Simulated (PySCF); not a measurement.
# The cost of calculations on C4H3F2NO

C4H3F2NO (SMILES NC(=O)C#CC(F)F) has 11 atoms, and is taken here as neutral and with spin multiplicity 1. An NMR calculation at the PBE0/6-311G** level (162 basis functions) needed 12 s in PySCF, on 1 thread of an Arm Neoverse V2.

Neighbour distances include: C–F 1.36 Å, C–O 1.21 Å, C–N 1.35 Å, C–C 1.20 to 1.46 Å. NMR calculations, computed with PySCF 2.14.0 (with in-house routines). Settings: density fitting. Hardware for each run: 1 thread of an Arm Neoverse V2.
- B3LYP (pcSseg-1, 151 functions; continuum solvent, benzene; also field gradients and fields on a grid): 17 s; mean C shielding 73.6 ppm, mean H shielding 25.92 ppm, HOMO–LUMO gap 6.25 eV
- PBE0 (6-311G**, 162 functions): 12 s; mean C shielding 84.1 ppm, mean H shielding 26.66 ppm, HOMO–LUMO gap 6.64 eV

No ratio is drawn from the two times, since the runs differ in settings.

Each time is the wall time of a single run on a host shared with other jobs, which makes it rough. Results belong to these settings; their convergence is not shown here.
